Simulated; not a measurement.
# Timings for Li63MgO32: PBEsol and HSE06

The system is a supercell of composition Li63MgO32 with a charge of −1 per cell. A run at the HSE06 level (96 atoms, 1×1×1 shifted k mesh) needed 3.6 min, on 7 threads of an Arm Neoverse V2.

Starting cell: 96 atoms, edges of 9.160 Å, angles of 90°, 8.01 Å³ per atom. Relaxation of the atoms, run with an electronic-structure code. Further output: populations. Settings: plane waves to 420 eV with PAW; a 1×1×1 shifted k mesh; no spin polarisation; symmetry off. PBEsol took 1.8 min on 7 threads of an Arm Neoverse V2. Result: gap 0.47 eV.

Cell: 96 atoms, edges of 9.160 Å, angles of 90°, 8.01 Å³ per atom. Its atoms' positions may differ from those above. Single point with forces, populations and analysis of states, run with an electronic-structure code. Settings: plane waves to 420 eV with PAW; a 1×1×1 shifted k mesh; no spin polarisation; symmetry off. HSE06 took 3.6 min on 7 threads of an Arm Neoverse V2. Result: gap 1.05 eV, largest force 0.357 eV/Å.

The HSE06 run was launched with `dft run in.yaml --threads 7 --pin off --max-ram 13300MiB --runs-dir r --events-out ev --progress --plain`.

Times are wall-clock times, each measured once on a shared host, where other jobs can slow it. The program was a development build of December 2026, and later builds may differ in speed. Gaps lie between the cell's highest filled and lowest empty level on the k mesh. Results belong to these settings; their convergence is not shown here.
